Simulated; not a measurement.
# What PBEsol and r²SCAN cost for PdNi5Ge2

The system is a crystal of composition PdNi5Ge2. A relaxation of cell and atoms at the r²SCAN level (8 atoms, 8×8×8 k mesh) needed 8.3 min, on 1 thread of an Intel Xeon 6975P-C (Granite Rapids).

Starting cell: 8 atoms, space group I4/mmm, edges of 5.081 Å, angles of 60°, 11.60 Å³ per atom. Relaxation of cell and atoms, computed with an electronic-structure code. Further output: populations. Settings: plane waves to 500 eV with PAW; an 8×8×8 k mesh; spin-polarised. r²SCAN took 8.3 min on 1 thread of an Intel Xeon 6975P-C (Granite Rapids). Result: relaxed volume 11.72 Å³/atom, no gap, net moment 0.27 μB.

Starting cell: 8 atoms, space group I4/mmm, edges of 5.066 Å, angles of 60°, 11.49 Å³ per atom. Relaxation of cell and atoms, run with an electronic-structure code. Further output: populations. Settings: plane waves to 420 eV with PAW; an 8×8×8 k mesh; spin-polarised. PBEsol took 7.9 min on 1 thread of an Arm Neoverse V1. Result: relaxed volume 11.61 Å³/atom, no gap.

The r²SCAN run was launched with `dft run input.yaml --threads 1 --pin off --max-ram 2560MiB --backend cpu --events-out ev --progress --plain --runs-dir out`.

Each time is the wall time of a single run on a host shared with other jobs, which makes it rough. The times of the program are those of a development build of December 2026. With spin, its times can include a search for a lower state. Some runs may not have reached the lowest state. The results hold for the settings shown, and need not be converged.
